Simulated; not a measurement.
# How long does HSE06 take for Zn3PBr3?

The system is a crystal of composition Zn3PBr3. A run at the HSE06 level (7 atoms, 2×4×2 k mesh) took 99 s, on 4 threads of an Arm Neoverse V1. Every run below took under five minutes.

Cell: 7 atoms, space group Pm, edges of 6.598, 4.011 and 6.928 Å, angles of 90°, 89.8° and 90°, 26.20 Å³ per atom. Single points with forces, stress and bands on a path, run with an electronic-structure code. Settings: no spin polarisation. Each one ran with 4 threads of an Arm Neoverse V1.

| Method | Basis | k mesh | Gap (eV) | Pressure (GPa) | Largest force (eV/Å) | Wall time | Notes |
| --- | --- | --- | --- | --- | --- | --- | --- |
| PBE | PAW, 420 eV | 4×6×4 | 1.73 | 1.7 | 0.147 | 21 s |  |
| r²SCAN | PAW, 500 eV | 4×6×4 | 2.21 | 0.0 | 0.004 | 24 s | also fields on a grid |
| HSE06 | PAW, 420 eV | 2×4×2 | 2.77 | 1.1 | 0.097 | 99 s |  |
| PBE0 | PAW, 420 eV | 2×4×2 | 3.46 | 1.0 | 0.087 | 90 s |  |

No ratio to PBE is drawn for r²SCAN, HSE06 or PBE0, since the runs differ in settings.

Starting cell: 7 atoms, space group Pm, edges of 6.704, 4.064 and 7.050 Å, angles of 90°, 89.9° and 90°, 27.44 Å³ per atom. Relaxation of cell and atoms, run with an electronic-structure code. Further output: fields on a grid. Settings: plane waves to 500 eV with PAW; a 4×6×4 k mesh; no spin polarisation. r²SCAN took 91 s on 4 threads of an Arm Neoverse V1. Result: relaxed volume 26.20 Å³/atom, gap 2.21 eV.

The HSE06 run was launched with `dft run input.yaml --threads 4 --pin off --max-ram 5529MiB --backend cpu --events-out ev --progress --plain --runs-dir out`.

Each time is the wall time of a single run on a shared host, where other jobs can slow it. The times of the program are those of a development build of December 2026. Gaps are read on the k mesh, which can miss the band edges. The results hold for the settings shown, and need not be converged.
